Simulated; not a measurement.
# MgSiH: results and run times by method

MgSiH has 3 atoms, and is taken here with a charge of +1 and with spin multiplicity 3, which need not be its ground state. A run at the CCSD(T)/def2-QZVPP level (163 basis functions) took 54 s, on 4 threads of an Arm Neoverse V1. Every run below took under five minutes.

Neighbour distances: Mg–Si 2.48 Å, Si–H 1.50 Å. Single points, computed with an electronic-structure code. Settings: def2-QZVPP (163 functions); unrestricted.

| Method | Energy (hartree) | Correlation energy (hartree) | Wall time | Hardware | Notes |
| --- | --- | --- | --- | --- | --- |
| BLYP | −489.83782 | – | 30 s | 1 thread, Arm Neoverse V1 |  |
| PBE | −489.55385 | – | 23 s | 1 thread, Arm Neoverse V1 |  |
| B97M-V | −489.70390 | – | 69 s | 1 thread, Arm Neoverse V1 |  |
| r²SCAN | −489.77070 | – | 55 s | 1 thread, Arm Neoverse V1 |  |
| HF | −488.82992 | – | 16 s | 1 thread, Arm Neoverse V1 |  |
| B3LYP | −489.86453 | – | 34 s | 1 thread, Arm Neoverse V1 |  |
| PBE0 | −489.59530 | – | 27 s | 1 thread, Arm Neoverse V1 |  |
| ωB97M-V | −489.78097 | – | 97 s | 1 thread, Arm Neoverse V1 |  |
| B2PLYP | −489.58682 | – | 35 s | 1 thread, Arm Neoverse V1 | 10 frozen orbitals |
| CCSD(T) | −488.94659 | −0.13055 | 54 s | 4 threads, Arm Neoverse V1 | 10 frozen orbitals |

No ratio to PBE is drawn for the higher levels, because of different hardware or searches for a lower state. Some correlated runs don't start from the lowest Hartree–Fock determinant.

The CCSD(T) run was launched with `dft run in.yaml --threads 4 --pin off --events-out ev --progress --plain --max-ram 9574MiB`.

Times are wall-clock times, each measured once on a shared host, where other jobs can slow it. The times of the program are those of a development build of December 2026. Unless noted, its times include a search for a lower state from other starts. Results belong to these settings; their convergence is not shown here.
